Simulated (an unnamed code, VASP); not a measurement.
# How long does HSE06 take for ZrB26N27?

The system is a supercell of composition ZrB26N27. A run at the HSE06 level (54 atoms, 1×1×1 shifted k mesh) took 13 s in the unnamed code, on one NVIDIA H100 GPU and 4 threads of an AMD EPYC 7R13 (Zen 3).

Cell: 54 atoms, edges of 7.649 Å, angles of 60°, 5.86 Å³ per atom. Single points with forces, populations and analysis of states, run with the unnamed code. Settings: a 1×1×1 shifted k mesh; spin-polarised; symmetry off. Each one ran with one NVIDIA H100 GPU and 4 threads of an AMD EPYC 7R13 (Zen 3).

| Method | Basis | Gap (eV) | Largest force (eV/Å) | Net moment (μB) | Wall time |
| --- | --- | --- | --- | --- | --- |
| r²SCAN | PAW, 500 eV | 0.78 | 0.289 | 1.00 | 5.9 s |
| HSE06 | PAW, 420 eV | 1.75 | 0.321 | 1.00 | 13 s |

No cost ratio is given, since the runs differ in settings.

Starting cell: 54 atoms, edges of 7.649 Å, angles of 60°, 5.86 Å³ per atom. Its atoms' positions may differ from those above. Relaxation of the atoms, computed with VASP 6.6.1. Further output: populations. Settings: plane waves to 520 eV with PAW (B, N, Zr_sv); a 1×1×1 shifted k mesh; spin-polarised; symmetry off; PBEsol. Result: net moment 1.00 μB.

The HSE06 run was launched with `dft run in.yaml --threads 4 --pin off --max-ram 42750MiB --runs-dir r --events-out ev --progress --plain --backend cuda --devices 0, --max-vram 37GiB`.

Each time is the wall time of a single run on a host shared with other jobs, which makes it rough. Other jobs may have used the GPU too. The times of the unnamed code are those of a development build of December 2026. With spin, its times can include a search for a lower state. Gaps lie between the cell's highest filled and lowest empty level on the k mesh. The 1×1×1 mesh is coarse, and a denser one would cost more. The results hold for the settings shown, and need not be converged.
